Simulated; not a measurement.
C10H18 at 11 levels of theory: results, times and hardware

C10H18 (SMILES C1CCC2CCCCC2C1) has 28 atoms, and is taken here as neutral and with spin multiplicity 1. A run at the CCSD(T)/def2-TZVPP level (562 basis functions) took 2.6 min, on one NVIDIA H100 GPU and 4 threads of an AMD EPYC 7R13 (Zen 3). Every run below took under five minutes.

Neighbour distances: C–C 1.52 to 1.54 Å, C–H 1.09 to 1.10 Å. Single points, run with an electronic-structure code. Each one ran with one NVIDIA H100 GPU and 4 threads of an AMD EPYC 7R13 (Zen 3).

Method      Basis                        Energy (hartree)  Correlation energy (hartree)  HOMO–LUMO gap (eV)  Dipole (D)  Wall time  Notes
BLYP-D4     def2-TZVPP (562 functions)   −391.86976        –                             6.78                –           9.0 s
revPBE-D4   def2-TZVPP (562 functions)   −392.01544        –                             6.88                –           9.0 s
B97M-V      def2-TZVPP (562 functions)   −392.08246        –                             7.34                –           13 s
r²SCAN-D4   def2-TZVPP (562 functions)   −391.82257        –                             7.73                0.10        12 s       also forces
HSE06-D4    def2-TZVPP (562 functions)   −391.57853        –                             8.15                –           18 s
PBE0-D4     def2-TZVPP (562 functions)   −391.60540        –                             8.92                –           14 s
r²SCANh-D4  def2-TZVPP (562 functions)   −391.81284        –                             8.45                –           13 s
B2PLYP      def2-TZVPP (562 functions)   −391.67845        –                             –                   –           19 s       10 frozen orbitals
MP2         def2-QZVPP (1110 functions)  −391.15334        −1.82818                      –                   –           40 s       10 frozen orbitals
RPA@PBE     def2-TZVPP (562 functions)   −392.06832        −2.85266                      –                   –           25 s       10 frozen orbitals
CCSD(T)     def2-TZVPP (562 functions)   −391.19607        −1.88828                      –                   –           2.6 min    10 frozen orbitals

No ratio to BLYP-D4/def2-TZVPP is drawn for the higher levels, because of different settings or a GPU on a shared host. A busy host probably lengthened several of these runs.

The CCSD(T)/def2-TZVPP run was launched with:
    dft run in.yaml --threads 4 --pin off --events-out ev --progress --plain --max-ram 66560MiB --backend cuda --devices 0, --max-vram 37GiB

Each time is the wall time of a single run on a host shared with other jobs, which makes it rough. Other jobs may have used the GPU too. The times of the program are those of a development build of December 2026. Unless noted, its times include a search for a lower state from other starts. The results hold for the settings shown, and need not be converged.
